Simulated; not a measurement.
# Timings for C2H6MgSn: HF and r²SCAN

C2H6MgSn (SMILES C[CH]1[MgH-][SnH+]1) has 10 atoms, and is taken here as neutral and with spin multiplicity 1. A run at the r²SCAN-D4/def2-SVP level (102 basis functions) finished in 2.3 s, on 2 threads of an Intel Xeon at 2.7 GHz. Every run below took under ten seconds.

Neighbour distances include: Mg–Sn 2.73 Å, Sn–C 2.11 Å, Mg–C 2.26 Å, C–C 1.50 Å. Single points, run with an electronic-structure code. Each one ran with 2 threads of an Intel Xeon at 2.7 GHz.

| Method | Basis | Energy (hartree) | Wall time | Notes |
| --- | --- | --- | --- | --- |
| r²SCAN-D4 | def2-SVP (102 functions) | −493.99538 | 2.3 s | no search from other starts; core potential |
| HF | STO-3G (52 functions) | −6238.61075 | 0.74 s |  |

No cost ratio is given, since the runs differ in settings.

The r²SCAN-D4/def2-SVP run was launched with `dft run input.yaml --threads 2 --pin off --max-ram 4350MiB --events-out events.jsonl --progress --plain --runs-dir runs`.

Times are wall-clock times, each measured once on a shared host, where other jobs can slow it. The program was a development build of December 2026, and later builds may differ in speed. Unless noted, its times include a search for a lower state from other starts. Results belong to these settings; their convergence is not shown here.
